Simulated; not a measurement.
GeSi2HF2 at 3 levels of theory: results, times and hardware

GeSi2HF2 (SMILES F[Si]1(F)[SiH]=[Ge+]1) has 6 atoms, and is taken here with a charge of +1 and with spin multiplicity 1. A run at the CCSD(T)/def2-SVP level (101 basis functions) needed 36 s, on 1 thread of an Intel Xeon at 2.5 GHz (Skylake/Cascade Lake). Every run below took under a minute.

Neighbour distances: Ge–Si 2.22 to 2.36 Å, Si–Si 2.48 Å, Si–F 1.59 to 1.61 Å, Si–H 1.50 Å. Single points, computed with an electronic-structure code. Each run used 1 thread of an Intel Xeon at 2.5 GHz (Skylake/Cascade Lake).

Method   Basis                       Energy (hartree)  Correlation energy (hartree)  HOMO–LUMO gap (eV)  Wall time  Notes
PBE0     def2-TZVPD (229 functions)  −2855.47117       –                             3.73                44 s       also forces
MP2      def2-TZVPP (208 functions)  −2853.52388       −0.94754                      –                   46 s       21 frozen orbitals
CCSD(T)  def2-SVP (101 functions)    −2852.63390       −0.80129                      –                   36 s       21 frozen orbitals

No ratio to PBE0/def2-TZVPD is drawn for MP2/def2-TZVPP or CCSD(T)/def2-SVP, since the runs differ in settings.

The CCSD(T)/def2-SVP run was launched with:
    dft run input.yaml --threads 1 --pin off --max-ram 2610MiB --events-out events.jsonl --progress --plain --runs-dir runs

Each time is the wall time of a single run on a shared host, where other jobs can slow it. The program was a development build of December 2026, and later builds may differ in speed. Unless noted, its times include a search for a lower state from other starts. The results hold for the settings shown, and need not be converged.
